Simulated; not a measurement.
# InGa63O95 at 3 levels of theory: results, times and hardware

The system is a supercell of composition InGa63O95 with a charge of +2 per cell. A run at the HSE06 level (159 atoms, 1×1×1 k mesh) took 46 s, on one NVIDIA H100 GPU and 4 threads of an AMD EPYC 7R13 (Zen 3).

Cell: 159 atoms, edges of 12.456, 12.333 and 11.754 Å, angles of 90°, 103.7° and 90°, 11.03 Å³ per atom. Single points with forces, run with an electronic-structure code. Settings: no spin polarisation. Each one ran with one NVIDIA H100 GPU and 4 threads of an AMD EPYC 7R13 (Zen 3).

| Method | Basis | k mesh | Gap (eV) | Largest force (eV/Å) | Wall time |
| --- | --- | --- | --- | --- | --- |
| PBE | PAW (an earlier set), 420 eV | 1×1×1 shifted | 2.60 | 0.025 | 9.3 s |
| r²SCAN | PAW (an earlier set), 500 eV | 1×1×1 | 2.43 | 0.249 | 11 s |
| HSE06 | PAW (an earlier set), 420 eV | 1×1×1 | 3.57 | 0.399 | 46 s |

No ratio to PBE is drawn for r²SCAN or HSE06, since the runs differ in settings.

Each time is the wall time of a single run on a shared host, where other jobs can slow it. Other jobs may have used the GPU too. The program was a development build of December 2026, and later builds may differ in speed. Gaps lie between the cell's highest filled and lowest empty level on the k mesh. The results hold for the settings shown, and need not be converged.
